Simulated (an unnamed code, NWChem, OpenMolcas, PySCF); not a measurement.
# How long does CCSD(T) take for CHBrF2?

CHBrF2 (SMILES FC(F)Br) has 5 atoms, and is taken here as neutral and with spin multiplicity 3, which need not be its ground state. A run at the CCSD(T)/aug-cc-pVDZ level (114 basis functions) took 8.6 min in the unnamed code, on 1 thread of an Arm Neoverse V1.

Neighbour distances: C–Br 1.94 Å, C–F 1.33 Å, C–H 1.09 Å. Single points, run with the unnamed code. Settings: aug-cc-pVDZ (114 functions); unrestricted. Hardware for each run: 1 thread of an Arm Neoverse V1.

| Method | Energy (hartree) | Correlation energy (hartree) | Wall time | Notes |
| --- | --- | --- | --- | --- |
| BLYP | −2812.32624 | – | 63 s |  |
| PBE | −2811.71312 | – | 71 s |  |
| r²SCAN | −2812.21037 | – | 5.2 min |  |
| HF | −2809.53038 | – | 30 s |  |
| B3LYP | −2812.35554 | – | 69 s |  |
| CAM-B3LYP | −2812.38869 | – | 77 s |  |
| PBE0 | −2811.79999 | – | 66 s |  |
| B2PLYP | −2811.72771 | – | 73 s | 12 frozen orbitals |
| MP2 | −2810.19341 | −0.66303 | 24 s | 12 frozen orbitals |
| RPA@PBE | −2810.50210 | −1.03374 | 2.1 min | 12 frozen orbitals |
| CCSD(T) | −2810.23743 | −0.70705 | 8.6 min | 12 frozen orbitals |

No ratio to PBE is drawn for the higher levels, because of different settings or searches for a lower state. MP2 gives 94 % of the correlation energy of CCSD(T).

The geometry is the same as above. Single points, computed with PySCF 2.14.0. Settings: aug-cc-pVDZ (114 functions); unrestricted.

| Method | Energy (hartree) | Dipole (D) | Hardware | Notes |
| --- | --- | --- | --- | --- |
| PBE | −2811.71303 | 0.94 | 1 thread, Arm Neoverse V2 |  |
| r²SCAN | −2812.21037 | 1.13 | 1 thread, Arm Neoverse V2 |  |
| PBE0 | −2811.79999 | 1.22 | 1 thread, Arm Neoverse V2 |  |
| B2PLYP | −2811.72771 | – | 1 thread, Arm Neoverse V1 | 12 frozen orbitals |

The geometry is the same as above. Single points, computed with OpenMolcas 26.06. Settings: aug-cc-pVDZ (114 functions); unrestricted. Hardware for each run: 1 thread of an Arm Neoverse V1.

| Method | Energy (hartree) | Dipole (D) |
| --- | --- | --- |
| PBE | −2811.71303 | 0.94 |
| r²SCAN | −2812.21045 | 1.13 |
| HF | −2809.53038 | 1.66 |
| B3LYP | −2812.35554 | 1.20 |

The geometry is the same as above. Single points, run with NWChem 7.3.0. Settings: aug-cc-pVDZ (114 functions); unrestricted.

| Method | Energy (hartree) | Correlation energy (hartree) | Dipole (D) | Hardware | Notes |
| --- | --- | --- | --- | --- | --- |
| SVWN5 | −2807.16655 | – | 1.02 | 1 thread, Intel Xeon 6975P-C (Granite Rapids) |  |
| r²SCAN | −2812.21039 | – | 1.13 | 1 thread, Intel Xeon 6975P-C (Granite Rapids) |  |
| B3LYP | −2812.35554 | – | 1.20 | 1 thread, Intel Xeon 6975P-C (Granite Rapids) |  |
| B2PLYP | −2811.72771 | – | – | 1 thread, Intel Xeon Platinum 8175M (Skylake) | 12 frozen orbitals |
| MP2 | −2810.19341 | −0.66303 | – | 1 thread, Intel Xeon 6975P-C (Granite Rapids) | 12 frozen orbitals |

The CCSD(T) run was launched with `dft run input.yaml --threads 1 --pin off --max-ram 3480MiB --events-out events.jsonl --progress --plain --runs-dir runs`.

Times are wall-clock times, each measured once on a host shared with other jobs, which makes it rough. The unnamed code was a development build of December 2026, and later builds may differ in speed. Unless noted, its times include a search for a lower state from other starts. Results belong to these settings; their convergence is not shown here.
